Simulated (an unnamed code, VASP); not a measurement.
What PBE and PBE0 cost for SnF3

The system is a crystal of composition SnF3. A run at the PBE0 level (8 atoms, 4×4×4 k mesh) took 5.9 s in the unnamed code, on 96 threads of an Intel Xeon 6975P-C (Granite Rapids).

Starting cell: 8 atoms, space group Fm-3m, edges of 5.884 Å, angles of 60°, 18.00 Å³ per atom. Relaxations of cell and atoms, computed with VASP 6.6.1. Settings: no spin polarisation.

Method  Basis                  k mesh  Relaxed volume (Å³/atom)  Gap (eV)
PBE     PAW (F, Sn_d), 520 eV  6×6×6   20.96                     2.63
PBEsol  PAW (F, Sn_d), 600 eV  4×4×4   20.51                     2.58
r²SCAN  PAW (F, Sn_d), 660 eV  4×4×4   20.60                     3.27

Another cell: 8 atoms, space group Fm-3m, edges of 6.150 Å, angles of 60°, 20.56 Å³ per atom. Single points, run with the unnamed code. Settings: plane waves to 420 eV with PAW; a 4×4×4 k mesh; no spin polarisation.

Method  Gap (eV)  Pressure (GPa)  Largest force (eV/Å)  Wall time  Hardware                                         Notes
PBE     2.87      2.5             0.253                 3.2 s      1 thread, Arm Neoverse V1                        also forces and stress
PBE0    –         –               –                     5.9 s      96 threads, Intel Xeon 6975P-C (Granite Rapids)

No ratio is drawn from the two times, since the runs differ in hardware and settings.

The PBE0 run was launched with:
    dft run input.yaml --threads 96 --backend cpu --events-out ev --progress --plain --runs-dir out

Each time is the wall time of a single run, in some cases on a host shared with other jobs. The unnamed code was a development build of December 2026, and later builds may differ in speed. Gaps are read on the k mesh, which can miss the band edges. Results belong to these settings; their convergence is not shown here.
